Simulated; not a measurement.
# V2CrOs: results and run times by method

The system is a crystal of composition V2CrOs. A relaxation of cell and atoms at the r²SCAN level (4 atoms, 14×14×14 k mesh) took 6.3 min, on 1 thread of an Arm Neoverse V1.

Starting cell: 4 atoms, space group Fm-3m, edges of 4.218 Å, angles of 60°, 13.27 Å³ per atom. Relaxations of cell and atoms, computed with an electronic-structure code. Further output: populations. Settings: a 14×14×14 k mesh; spin-polarised.
- PBE (plane waves to 420 eV with PAW): 65 s on 1 thread of an Intel Xeon 6975P-C (Granite Rapids); relaxed volume 13.09 Å³/atom, no gap, net moment 0.00 μB
- r²SCAN (plane waves to 500 eV with PAW): 6.3 min on 1 thread of an Arm Neoverse V1; relaxed volume 13.21 Å³/atom, no gap, net moment 0.04 μB

No cost ratio is given, since the runs differ in hardware and settings.

The r²SCAN run was launched with `dft run input.yaml --threads 1 --pin off --max-ram 2560MiB --backend cpu --events-out ev --progress --plain --runs-dir out`.

Each time is the wall time of a single run on a host shared with other jobs, which makes it rough. The times of the program are those of a development build of December 2026. With spin, its times can include a search for a lower state. Some runs may not have reached the lowest state. Results belong to these settings; their convergence is not shown here.
